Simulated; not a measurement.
# Ti3S3: results and run times by method

Ti3S3 has 6 atoms, and is taken here as neutral and with spin multiplicity 1. A run at the PBE0-D4/def2-TZVP level (246 basis functions) took 24 s, on 4 threads of an Arm Neoverse V1, building on an earlier run. Every run below took under a minute.

Neighbour distances: Ti–Ti 2.29 to 2.97 Å, Ti–S 2.22 to 2.51 Å. Single points, run with an electronic-structure code. Settings: def2-TZVP (246 functions); no search from other starts; started from an earlier run. Hardware for each run: 4 threads of an Arm Neoverse V1.
- PBE-D4 (also forces): 9.5 s; energy −3742.07919 hartree, HOMO–LUMO gap 0.23 eV, dipole 2.83 D
- r²SCAN-D4: 19 s; energy −3743.04458 hartree, HOMO–LUMO gap 0.56 eV
- HF: 41 s; energy −3737.93036 hartree, HOMO–LUMO gap 6.76 eV
- LC-ωPBE: 34 s; energy −3742.21238 hartree, HOMO–LUMO gap 6.73 eV
- PBE0-D4: 24 s; energy −3742.16249 hartree, HOMO–LUMO gap 2.20 eV

No ratio to PBE-D4 is drawn for r²SCAN-D4, LC-ωPBE or PBE0-D4, since the runs differ in settings.

The PBE0-D4 run was launched with `dft run in.yaml --threads 4 --pin off --events-out ev --progress --plain --max-ram 4787MiB`.

Each time is the wall time of a single run on a host shared with other jobs, which makes it rough. The times of the program are those of a development build of December 2026. Results belong to these settings; their convergence is not shown here.
